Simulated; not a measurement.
# C26H26S4Si2: results and run times by method

C26H26S4Si2 (SMILES C[Si](C)(C)C#Cc1ccc(-c2ccc(-c3ccc(-c4ccc(C#C[Si](C)(C)C)s4)s3)s2)s1) has 58 atoms, and is taken here as neutral and with spin multiplicity 3, which need not be its ground state. A run at the PBE0-D4/def2-SVP level (602 basis functions) finished in 11 s, on one NVIDIA H100 GPU and 2 threads of an AMD EPYC 7R13 (Zen 3). Every run below took under a minute.

Neighbour distances: C–S 1.75 to 1.76 Å, Si–C 1.85 to 1.89 Å, C–C 1.24 to 1.44 Å, C–H 1.10 to 1.11 Å. Single points, computed with an electronic-structure code. Settings: def2-SVP (602 functions); unrestricted; no search from other starts; density fitting. Hardware for each run: one NVIDIA H100 GPU and 2 threads of an AMD EPYC 7R13 (Zen 3).

| Method | Energy (hartree) | Wall time | Notes |
| --- | --- | --- | --- |
| PBE-D4 | −3174.50702 | 5.0 s | started from an earlier run |
| PBE0-D4 | −3174.77078 | 11 s |  |

No cost ratio is given, since the runs differ in settings.

The PBE0-D4 run was launched with `dft run in.yaml --threads 2 --pin off --events-out ev --progress --plain --max-ram 20480MiB --backend cuda --devices 0, --max-vram 18GiB`.

Times are wall-clock times, each measured once on a shared host, where other jobs can slow it. Other jobs may have used the GPU too. The times of the program are those of a development build of December 2026. The results hold for the settings shown, and need not be converged.
